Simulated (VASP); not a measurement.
# What PBE and PBE0 cost for Ge11N16

The system is a supercell of composition Ge11N16 with a charge of −3 per cell. A run at the PBE0 level (27 atoms, 1×1×1 k mesh) needed 5.1 min in VASP, on one NVIDIA H100 GPU and 1 MPI rank on an AMD EPYC 7R13 (Zen 3). Every run below took under ten minutes.

Cell: 27 atoms, edges of 8.131, 8.131 and 6.229 Å, angles of 90°, 90° and 120°, 13.21 Å³ per atom. Single points with forces, stress and populations, computed with VASP 6.6.1. Settings: plane waves to 520 eV with PAW (Ge_d, N); a 1×1×1 k mesh; spin-polarised; total moment held.
- PBE (also fields on a grid): 3.6 min with 1 MPI rank on an Intel Xeon; largest force 0.076 eV/Å, net moment 1.00 μB
- PBE0 (PRECFOCK = Fast): 5.1 min on one NVIDIA H100 GPU and 1 MPI rank on an AMD EPYC 7R13 (Zen 3); largest force 0.988 eV/Å, net moment 1.00 μB

No cost ratio is given, since the runs differ in hardware and settings. The time of PBE0 includes a first step with PBE, which took 86 s. A busy host probably lengthened the run of PBE0.

Each step of the PBE0 run was launched with `mpirun -np 1 vasp_gam > vasp.out`.

Each time is the wall time of a single run on a host shared with other jobs, which makes it rough. Other jobs may have used the GPU too. The 1×1×1 mesh is coarse, and a denser one would cost more. The results hold for the settings shown, and need not be converged.
